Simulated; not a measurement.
# What r²SCAN and CCSD(T) cost for C4H4Sn

C4H4Sn (SMILES [CH][C][Sn-2][CH+][CH2+]) has 9 atoms, and is taken here as neutral and with spin multiplicity 1. A run at the CCSD(T)/def2-SVP level (102 basis functions) took 12 s, on 2 threads of an AMD EPYC 7R43 (Zen 3).

Neighbour distances: Sn–C 2.15 to 2.18 Å, C–C 1.22 to 1.34 Å, C–H 1.08 to 1.10 Å. Single points, run with an electronic-structure code. Settings: core potential. Each one ran with 2 threads of an AMD EPYC 7R43 (Zen 3).
- PBE0 (def2-TZVPD, 240 functions; also forces): 9.0 s; energy −368.88485 hartree, HOMO–LUMO gap 3.75 eV, dipole 0.60 D
- MP2 (def2-TZVPP, 230 functions; 8 frozen orbitals): 11 s; energy −368.03548 hartree, correlation energy −0.92890 hartree
- CCSD(T) (def2-SVP, 102 functions; 8 frozen orbitals): 12 s; energy −367.59740 hartree, correlation energy −0.67435 hartree

No ratio to PBE0/def2-TZVPD is drawn for MP2/def2-TZVPP or CCSD(T)/def2-SVP, since the runs differ in settings.

Another geometry was used too. Neighbour distances: Sn–C 2.16 to 2.24 Å, C–C 1.21 to 1.33 Å, C–H 1.06 to 1.09 Å. Single point, computed with an electronic-structure code. Settings: def2-SVP (102 functions); no search from other starts; core potential. r²SCAN-D4 took 2.1 s on 2 threads of an AMD EPYC 7R43 (Zen 3). Result: energy −368.87212 hartree, HOMO–LUMO gap 2.33 eV.

The CCSD(T)/def2-SVP run was launched with `dft run input.yaml --threads 2 --pin off --max-ram 5220MiB --events-out events.jsonl --progress --plain --runs-dir runs`.

Times are wall-clock times, each measured once on a shared host, where other jobs can slow it. The times of the program are those of a development build of December 2026. Unless noted, its times include a search for a lower state from other starts. The results hold for the settings shown, and need not be converged.
